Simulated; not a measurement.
# Timings for GeH3ClF2: PBE and PBE0

GeH3ClF2 has 7 atoms, and is taken here as neutral and with spin multiplicity 1. A geometry optimisation at the PBE0-D4/def2-SVP level (93 basis functions) took 36 s, on 2 threads of an Arm Neoverse V1. Every run below took under a minute.

Neighbour distances at the start: Ge–Cl 2.19 Å, Ge–F 1.72 Å, Ge–H 1.52 Å, H–H 0.72 Å. No bond of normal length joins GeHClF2 and H2, which come within 2.58 Å. Geometry optimisation, computed with an electronic-structure code. Settings: def2-SVP (93 functions). PBE0-D4 took 36 s on 2 threads of an Arm Neoverse V1. Result: energy −2737.60432 hartree, dipole 2.21 D.

Neighbour distances at the start: Ge–Cl 2.20 Å, Ge–F 1.74 Å, Ge–H 1.53 Å, H–H 0.71 Å. No bond of normal length joins GeHClF2 and H2, which come within 2.58 Å. Geometry optimisation, computed with an electronic-structure code. Settings: def2-mTZVP (105 functions). PBE-D4 took 13 s on 2 threads of an Intel Xeon 6975P-C (Granite Rapids). Result: energy −2738.17571 hartree, dipole 2.27 D.

The PBE0-D4/def2-SVP run was launched with `dft run input.yaml --threads 2 --pin off --max-ram 3072MiB --backend cpu --events-out ev --progress --plain --runs-dir out`.

Times are wall-clock times, each measured once on a host shared with other jobs, which makes it rough. The times of the program are those of a development build of December 2026. Unless noted, its times include a search for a lower state from other starts. The results hold for the settings shown, and need not be converged.
